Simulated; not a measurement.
# The cost of calculations on C5H7NO

C5H7NO (SMILES NC1=C(O)CC=C1) has 14 atoms, and is taken here as neutral and with spin multiplicity 1. A run at the CCSD(T)/def2-SVP level (133 basis functions) took 71 s, on 2 threads of an Intel Xeon at 2.5 GHz (Skylake/Cascade Lake).

Neighbour distances include: C–O 1.37 Å, C–N 1.40 Å, C–C 1.35 to 1.51 Å, O–H 0.97 Å. Single points, computed with an electronic-structure code. Each one ran with 2 threads of an Intel Xeon at 2.5 GHz (Skylake/Cascade Lake).
- MP2 (def2-TZVPP, 315 functions; 7 frozen orbitals): 32 s; energy −324.05478 hartree, correlation energy −1.24908 hartree
- CCSD(T) (def2-SVP, 133 functions; 7 frozen orbitals): 71 s; energy −323.53740 hartree, correlation energy −1.10084 hartree

No ratio is drawn from the two times, since the runs differ in settings.

Another geometry was used too. Neighbour distances include: C–O 1.38 Å, C–N 1.39 Å, C–C 1.34 to 1.50 Å, O–H 0.96 Å. Single point, computed with an electronic-structure code. Settings: def2-SVP (133 functions); no search from other starts. r²SCAN-D4 took 5.1 s on 2 threads of an Intel Xeon at 2.5 GHz (Skylake/Cascade Lake). Result: energy −324.25514 hartree, HOMO–LUMO gap 3.21 eV.

The CCSD(T)/def2-SVP run was launched with `dft run input.yaml --threads 2 --pin off --max-ram 5220MiB --events-out events.jsonl --progress --plain --runs-dir runs`.

Times are wall-clock times, each measured once on a shared host, where other jobs can slow it. The program was a development build of December 2026, and later builds may differ in speed. Unless noted, its times include a search for a lower state from other starts. Results belong to these settings; their convergence is not shown here.
